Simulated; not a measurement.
# Ni3Al: results and run times by method

The system is a crystal of composition Ni3Al. A relaxation of cell and atoms at the r²SCAN level (8 atoms, 12×12×10 k mesh) finished in 9.6 min, on 2 threads of an Arm Neoverse V1.

Starting cell: 8 atoms, space group P6_3/mmc, edges of 5.009, 5.009 and 4.040 Å, angles of 90°, 90° and 120°, 10.97 Å³ per atom. Relaxations of cell and atoms, run with an electronic-structure code. Further output: populations. Settings: a 12×12×10 k mesh; spin-polarised.
- PBE (plane waves to 420 eV with PAW; also fields on a grid): 6.2 min on 2 threads of an Intel Xeon Platinum 8259CL (Cascade Lake); relaxed volume 11.36 Å³/atom, no gap, net moment 1.08 μB
- PBEsol (plane waves to 420 eV with PAW): 4.4 min on 2 threads of an Intel Xeon Platinum 8488C (Sapphire Rapids); relaxed volume 10.91 Å³/atom, no gap, net moment 1.02 μB
- r²SCAN (plane waves to 500 eV with PAW): 9.6 min on 2 threads of an Arm Neoverse V1; relaxed volume 10.98 Å³/atom, no gap, net moment 1.66 μB

No ratio to PBE is drawn for r²SCAN, since the runs differ in hardware and settings.

The r²SCAN run was launched with `dft run input.yaml --threads 2 --pin off --max-ram 5120MiB --backend cpu --events-out ev --progress --plain --runs-dir out`.

Times are wall-clock times, each measured once on a host shared with other jobs, which makes it rough. The program was a development build of December 2026, and later builds may differ in speed. With spin, its times can include a search for a lower state. Some runs may not have reached the lowest state. The results hold for the settings shown, and need not be converged.
